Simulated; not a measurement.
# AlNH5S: results and run times by method

AlNH5S (SMILES [AlH3-][NH]S) has 8 atoms, and is taken here with a charge of −1 and with spin multiplicity 1. A run at the r²SCAN-D4/def2-SVPD level (111 basis functions) finished in 3.3 s, on 2 threads of an Arm Neoverse N1. Every run below took under ten seconds.

Neighbour distances include: N–S 1.70 Å, Al–N 1.85 Å, S–H 1.34 Å, Al–H 1.60 to 1.63 Å. Single points, run with an electronic-structure code. Each run used 2 threads of an Arm Neoverse N1.

| Method | Basis | Energy (hartree) | Wall time | Notes |
| --- | --- | --- | --- | --- |
| r²SCAN-D4 | def2-SVPD (111 functions) | −698.09285 | 3.3 s | no search from other starts |
| HF | STO-3G (28 functions) | −688.68065 | 0.16 s |  |

No ratio is drawn from the two times, since the runs differ in settings.

The r²SCAN-D4/def2-SVPD run was launched with `dft run input.yaml --threads 2 --pin off --max-ram 4350MiB --events-out events.jsonl --progress --plain --runs-dir runs`.

Each time is the wall time of a single run on a shared host, where other jobs can slow it. The program was a development build of December 2026, and later builds may differ in speed. Unless noted, its times include a search for a lower state from other starts. Results belong to these settings; their convergence is not shown here.
